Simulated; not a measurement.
# Timings for CaTlH3: PBEsol and r²SCAN

The system is a crystal of composition CaTlH3. A relaxation of cell and atoms at the r²SCAN+rVV10 level (5 atoms, 6×6×6 k mesh) took 35 s, on 2 threads of an Arm Neoverse V2. Every run below took under five minutes.

Starting cell: 5 atoms, space group R3m, edges of 4.448 Å, angles of 76.8°, 16.38 Å³ per atom. Relaxation of cell and atoms, computed with an electronic-structure code. Settings: plane waves to 500 eV with PAW; a 6×6×6 k mesh; no spin polarisation. r²SCAN+rVV10 took 35 s on 2 threads of an Arm Neoverse V2. Result: relaxed volume 17.03 Å³/atom, no gap.

Starting cell: 10 atoms, space group P1, edges of 4.436, 8.967 and 4.445 Å, angles of 76.7°, 76.9° and 76.2°, 16.43 Å³ per atom. Relaxation of cell and atoms, computed with an electronic-structure code. Further output: fields on a grid. Settings: plane waves to 420 eV with PAW; a 4×2×4 k mesh; no spin polarisation. PBEsol took 2.9 min on 2 threads of an Arm Neoverse V2. Result: relaxed volume 15.58 Å³/atom, gap 0.52 eV.

The r²SCAN+rVV10 run was launched with `dft run input.yaml --threads 2 --pin off --max-ram 2211MiB --backend cpu --events-out ev --progress --plain --runs-dir out`.

Times are wall-clock times, each measured once on a shared host, where other jobs can slow it. The times of the program are those of a development build of December 2026. Gaps are read on the k mesh, which can miss the band edges. The results hold for the settings shown, and need not be converged.
